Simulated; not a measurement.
# How long does r²SCAN take for C6H11N?

C6H11N (SMILES CN=CC1CCC1) has 18 atoms, and is taken here as neutral and with spin multiplicity 1. A run at the r²SCAN-D4/def2-SVP level (153 basis functions) took 1.8 s, on 4 threads of an Arm Neoverse V1.

Neighbour distances: C–N 1.26 to 1.44 Å, C–C 1.50 to 1.55 Å, C–H 1.09 Å. Single points, run with an electronic-structure code. Hardware for each run: 4 threads of an Arm Neoverse V1.

| Method | Basis | Energy (hartree) | Wall time | Notes |
| --- | --- | --- | --- | --- |
| r²SCAN-D4 | def2-SVP (153 functions) | −289.55955 | 1.8 s | no search from other starts |
| HF | STO-3G (46 functions) | −284.53598 | 0.20 s |  |

No cost ratio is given, since the runs differ in settings.

The r²SCAN-D4/def2-SVP run was launched with `dft run input.yaml --threads 4 --pin off --max-ram 7830MiB --events-out events.jsonl --progress --plain --runs-dir runs`.

Each time is the wall time of a single run on a shared host, where other jobs can slow it. The times of the program are those of a development build of December 2026. Unless noted, its times include a search for a lower state from other starts. Results belong to these settings; their convergence is not shown here.
